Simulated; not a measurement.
The cost of calculations on C8H14ClNOZr

C8H14ClNOZr has 26 atoms, and is taken here as neutral and with spin multiplicity 3, which need not be its ground state. A run at the r²SCANh-D3(BJ)/def2-SVP level (259 basis functions) needed 42 s, on 11 threads of an AMD EPYC 7R13 (Zen 3). Every run below took under five minutes.

Neighbour distances include: Zr–Cl 2.41 Å, Zr–O 1.91 Å, Zr–N 2.03 Å, Zr–C 2.52 to 3.12 Å. Single points, run with an electronic-structure code. Settings: def2-SVP (259 functions); core potential. Each run used 11 threads of an AMD EPYC 7R13 (Zen 3).

Method           Energy (hartree)  Wall time  Notes
BLYP-D3(BJ)-ATM  −951.33119        81 s       unrestricted; scalar-relativistic
r²SCANh-D3(BJ)   −949.79959        42 s       restricted open-shell

No cost ratio is given, since the runs differ in settings.

The r²SCANh-D3(BJ) run was launched with:
    dft run in.yaml --threads 11 --pin off --events-out ev --progress --plain --max-ram 110592MiB --backend cpu

Times are wall-clock times, each measured once on a host shared with other jobs, which makes it rough. The program was a development build of December 2026, and later builds may differ in speed. Unless noted, its times include a search for a lower state from other starts. Results belong to these settings; their convergence is not shown here.
